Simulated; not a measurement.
# The cost of calculations on CH4AlO2

CH4AlO2 has 8 atoms, and is taken here with a charge of +1 and with spin multiplicity 1. A run at the CCSD(T)/def2-SVP level (80 basis functions) took 3.9 s, on 1 thread of an Arm Neoverse V1. Every run below took under ten seconds.

Neighbour distances: Al–O 1.60 Å, C–O 1.43 Å, O–H 0.96 Å, C–H 1.10 Å. Single points, run with an electronic-structure code. Settings: def2-SVP (80 functions). Hardware for each run: 1 thread of an Arm Neoverse V1.

| Method | Energy (hartree) | Correlation energy (hartree) | Wall time | Notes |
| --- | --- | --- | --- | --- |
| BLYP | −432.91504 | – | 1.4 s |  |
| PBE | −432.60238 | – | 1.3 s |  |
| r²SCAN | −432.83233 | – | 3.3 s |  |
| HF | −431.44292 | – | 0.54 s |  |
| B3LYP | −432.98023 | – | 1.7 s |  |
| PBE0-D4 | −432.63669 | – | 1.6 s |  |
| ωB97M-V | −432.87663 | – | 8.1 s |  |
| B2PLYP | −432.66978 | – | 3.0 s | 8 frozen orbitals |
| MP2 | −431.99651 | −0.55359 | 0.71 s | 8 frozen orbitals |
| RPA@PBE | −432.26955 | −0.86152 | 3.3 s | 8 frozen orbitals |
| CCSD(T) | −432.03422 | −0.59130 | 3.9 s | 8 frozen orbitals |

On like hardware and at like settings, ωB97M-V took about 6.2 times as long as PBE, B2PLYP about 2.3 times and RPA@PBE about 2.5 times. No ratio to PBE is drawn for MP2 or CCSD(T), because of different settings or a very short run. MP2 gives 94 % of the correlation energy of CCSD(T).

The CCSD(T) run was launched with `dft run input.yaml --threads 1 --pin off --max-ram 3480MiB --events-out events.jsonl --progress --plain --runs-dir runs`.

Times are wall-clock times, each measured once on a shared host, where other jobs can slow it. The times of the program are those of a development build of December 2026. Unless noted, its times include a search for a lower state from other starts. Results belong to these settings; their convergence is not shown here.
